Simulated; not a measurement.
# Timings for SnSi2H3F: r²SCAN and PBE0

SnSi2H3F (SMILES F[SiH2][SiH]=[Sn]) has 7 atoms, and is taken here as neutral and with spin multiplicity 3, which need not be its ground state. A run at the PBE0/def2-TZVPD level (209 basis functions) finished in 37 s, on 1 thread of an Intel Xeon 6975P-C (Granite Rapids). Every run below took under a minute.

Neighbour distances: Sn–Si 2.45 Å, Si–Si 2.30 Å, Si–F 1.70 Å, Si–H 1.49 Å. Single point, computed with an electronic-structure code. Settings: def2-TZVPD (209 functions); unrestricted; core potential. PBE0 took 37 s on 1 thread of an Intel Xeon 6975P-C (Granite Rapids). Result: energy −894.64393 hartree.

Another geometry was used too. Neighbour distances: Sn–Si 2.42 Å, Si–Si 2.30 Å, Si–F 1.62 Å, Si–H 1.46 to 1.48 Å. Single point, computed with an electronic-structure code. Settings: def2-SVP (91 functions); unrestricted; no search from other starts; core potential. r²SCAN-D4 took 2.7 s on 1 thread of an Intel Xeon 6975P-C (Granite Rapids). Result: energy −894.64707 hartree.

The PBE0/def2-TZVPD run was launched with `dft run input.yaml --threads 1 --pin off --max-ram 2610MiB --events-out events.jsonl --progress --plain --runs-dir runs`.

Times are wall-clock times, each measured once on a host shared with other jobs, which makes it rough. The program was a development build of December 2026, and later builds may differ in speed. Unless noted, its times include a search for a lower state from other starts. The results hold for the settings shown, and need not be converged.
